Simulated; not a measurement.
The cost of calculations on CH6GeN2Si

CH6GeN2Si (SMILES N#[C][GeH2][SiH2]N) has 11 atoms, and is taken here as neutral and with spin multiplicity 1. A run at the CCSD(T)/def2-SVP level (122 basis functions) needed 17 s, on 2 threads of an Intel Xeon Platinum 8488C (Sapphire Rapids). Every run below took under a minute.

Neighbour distances include: Ge–Si 2.42 Å, Ge–C 1.95 Å, Si–N 1.73 Å, C–N 1.16 Å. Single points, computed with an electronic-structure code. Each run used 2 threads of an Intel Xeon Platinum 8488C (Sapphire Rapids).

Method   Basis                       Energy (hartree)  Correlation energy (hartree)  Wall time  Notes
MP2      def2-TZVPP (267 functions)  −2515.59162       −0.93194                      9.3 s      17 frozen orbitals
CCSD(T)  def2-SVP (122 functions)    −2514.95205       −0.84294                      17 s       17 frozen orbitals

No cost ratio is given, since the runs differ in settings.

Another geometry was used too. Neighbour distances include: Ge–Si 2.37 Å, Ge–C 1.92 Å, Si–N 1.72 Å, C–N 1.15 Å. Single point, computed with an electronic-structure code. Settings: def2-SVP (122 functions); no search from other starts. r²SCAN-D4 took 1.6 s on 2 threads of an Intel Xeon Platinum 8488C (Sapphire Rapids). Result: energy −2517.13371 hartree, HOMO–LUMO gap 5.37 eV.

The CCSD(T)/def2-SVP run was launched with:
    dft run input.yaml --threads 2 --pin off --max-ram 5220MiB --events-out events.jsonl --progress --plain --runs-dir runs

Times are wall-clock times, each measured once on a shared host, where other jobs can slow it. The times of the program are those of a development build of December 2026. Unless noted, its times include a search for a lower state from other starts. Results belong to these settings; their convergence is not shown here.
